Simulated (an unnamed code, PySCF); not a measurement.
# How long does PBE0 take for C6H7B2F?

C6H7B2F (SMILES CBCC#CC#CBF) has 16 atoms, and is taken here as neutral and with spin multiplicity 1. An NMR calculation at the PBE0/pcSseg-1 level (188 basis functions) took 69 s in PySCF, on 1 thread of an AMD EPYC.

Neighbour distances include: B–F 1.32 Å, C–C 1.21 to 1.44 Å, B–C 1.50 to 1.59 Å, C–H 1.09 to 1.10 Å. Single points, computed with the unnamed code. Each one ran with 4 threads of an Arm Neoverse V1.

| Method | Basis | Energy (hartree) | Notes |
| --- | --- | --- | --- |
| r²SCAN-D4 | def2-SVP (161 functions) | −381.82621 | no search from other starts |
| HF | STO-3G (52 functions) | −375.21673 |  |

Another geometry was used too. Neighbour distances include: B–F 1.32 Å, C–C 1.21 to 1.44 Å, B–C 1.50 to 1.58 Å, C–H 1.09 to 1.10 Å. NMR calculation with field gradients and fields on a grid, computed with PySCF 2.14.0 (with in-house routines). Settings: pcSseg-1 (188 functions); density fitting. PBE0 took 69 s on 1 thread of an AMD EPYC. Result: mean C shielding 119.3 ppm, mean H shielding 28.64 ppm, HOMO–LUMO gap 5.27 eV.

The r²SCAN-D4/def2-SVP run was launched with `dft run input.yaml --threads 4 --pin off --max-ram 7830MiB --events-out events.jsonl --progress --plain --runs-dir runs`.

Times are wall-clock times, each measured once on a shared host, where other jobs can slow it. Results belong to these settings; their convergence is not shown here.
